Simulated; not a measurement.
# What PBE and HSE06 cost for C3HN3O3Sn

C3HN3O3Sn has 11 atoms, and is taken here with a charge of +1 and with spin multiplicity 2. A run at the HSE06-D4/def2-TZVP level (335 basis functions) took 7.5 s, on one NVIDIA H100 GPU and 2 threads of an AMD EPYC 7R13 (Zen 3), building on an earlier run. Every run below took under ten seconds.

Neighbour distances: Sn–N 2.02 Å, C–O 1.17 Å, C–N 1.21 Å, Sn–H 1.68 Å. Single points, run with an electronic-structure code. Settings: def2-TZVP (335 functions); unrestricted; no search from other starts; core potential. Each run used one NVIDIA H100 GPU and 2 threads of an AMD EPYC 7R13 (Zen 3).

| Method | Energy (hartree) | Wall time | Notes |
| --- | --- | --- | --- |
| PBE-D4 | −718.54397 | 4.1 s | started from an earlier run |
| HSE06-D4 | −718.47784 | 7.5 s | started from an earlier run |
| PBE0-D4 | −718.50070 | 9.6 s |  |

No ratio to PBE-D4 is drawn for HSE06-D4 or PBE0-D4, because of different settings or a start from an earlier run.

The HSE06-D4 run was launched with `dft run in.yaml --threads 2 --pin off --events-out ev --progress --plain --max-ram 22528MiB --backend cuda --devices 0, --max-vram 18GiB`.

Each time is the wall time of a single run on a shared host, where other jobs can slow it. Other jobs may have used the GPU too. The times of the program are those of a development build of December 2026. The results hold for the settings shown, and need not be converged.
